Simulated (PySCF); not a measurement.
# What B3LYP and PBE0 cost for C4H5F3OS

C4H5F3OS (SMILES CSCC(=O)C(F)(F)F) has 14 atoms, and is taken here as neutral and with spin multiplicity 1. A TDDFT calculation at the PBE0/def2-SVPD level (239 basis functions) took 53 s in PySCF, on 1 thread of an Arm Neoverse V2.

Neighbour distances include: C–S 1.81 to 1.84 Å, C–F 1.34 Å, C–O 1.21 Å, C–C 1.49 to 1.55 Å. TDDFT calculation with polarisability, run with PySCF 2.14.0 (with in-house routines). Settings: def2-SVPD (239 functions); density fitting. PBE0 (6 singlets and 2 triplets) took 53 s on 1 thread of an Arm Neoverse V2. Result: lowest singlet excitation 4.13 eV, HOMO–LUMO gap 5.54 eV.

Neighbour distances include: C–S 1.81 to 1.84 Å, C–F 1.34 Å, C–O 1.21 Å, C–C 1.49 to 1.55 Å. Single point, computed with PySCF 2.14.0 (with in-house routines). Settings: def2-SVP (155 functions); density fitting; continuum solvent, tetrahydrofuran. B3LYP took 9.1 s on 1 thread of an Arm Neoverse V1. Result: energy −927.86004 hartree, HOMO–LUMO gap 5.20 eV, dipole 3.67 D.

Times are wall-clock times, each measured once on a shared host, where other jobs can slow it. Results belong to these settings; their convergence is not shown here.
